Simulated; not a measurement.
C4H4N2OS at 2 levels of theory: results, times and hardware

C4H4N2OS (SMILES CC(=O)c1nncs1) has 12 atoms, and is taken here as neutral and with spin multiplicity 1. A run at the r²SCAN-D4/def2-SVP level (136 basis functions) took 1.9 s, on 4 threads of an Arm Neoverse V1. Every run below took under ten seconds.

Neighbour distances include: C–S 1.73 to 1.75 Å, C–O 1.21 Å, N–N 1.31 Å, C–N 1.29 Å. Single points, computed with an electronic-structure code. Each run used 4 threads of an Arm Neoverse V1.

Method     Basis                     Energy (hartree)  Wall time  Notes
r²SCAN-D4  def2-SVP (136 functions)  −737.13379        1.9 s      no search from other starts
HF         STO-3G (48 functions)     −726.39364        0.20 s

No ratio is drawn from the two times, since the runs differ in settings.

The r²SCAN-D4/def2-SVP run was launched with:
    dft run input.yaml --threads 4 --pin off --max-ram 7830MiB --events-out events.jsonl --progress --plain --runs-dir runs

Times are wall-clock times, each measured once on a shared host, where other jobs can slow it. The times of the program are those of a development build of December 2026. Unless noted, its times include a search for a lower state from other starts. Results belong to these settings; their convergence is not shown here.
